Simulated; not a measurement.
# CH3BFNO: results and run times by method

CH3BFNO (SMILES FB1NCO1) has 8 atoms, and is taken here as neutral and with spin multiplicity 1. A geometry optimisation at the PBE0-D4/def2-SVP level (85 basis functions) needed 36 s, on 2 threads of an Intel Xeon Platinum 8259CL (Cascade Lake). Every run below took under a minute.

Neighbour distances at the start include: B–F 1.49 Å, C–O 1.31 Å, B–O 1.52 Å, C–N 1.43 Å. Geometry optimisations, computed with an electronic-structure code. Settings: def2-SVP (85 functions).
- PBE-D4: 6.0 s on 2 threads of an AMD EPYC 9R45 (Zen 5); energy −294.14233 hartree, dipole 3.08 D
- PBE0-D4: 36 s on 2 threads of an Intel Xeon Platinum 8259CL (Cascade Lake); energy −294.15361 hartree, dipole 3.17 D

No cost ratio is given, since the runs differ in hardware and settings.

The PBE0-D4 run was launched with `dft run input.yaml --threads 2 --pin off --max-ram 3072MiB --backend cpu --events-out ev --progress --plain --runs-dir out`.

Times are wall-clock times, each measured once on a host shared with other jobs, which makes it rough. The times of the program are those of a development build of December 2026. Unless noted, its times include a search for a lower state from other starts. Results belong to these settings; their convergence is not shown here.
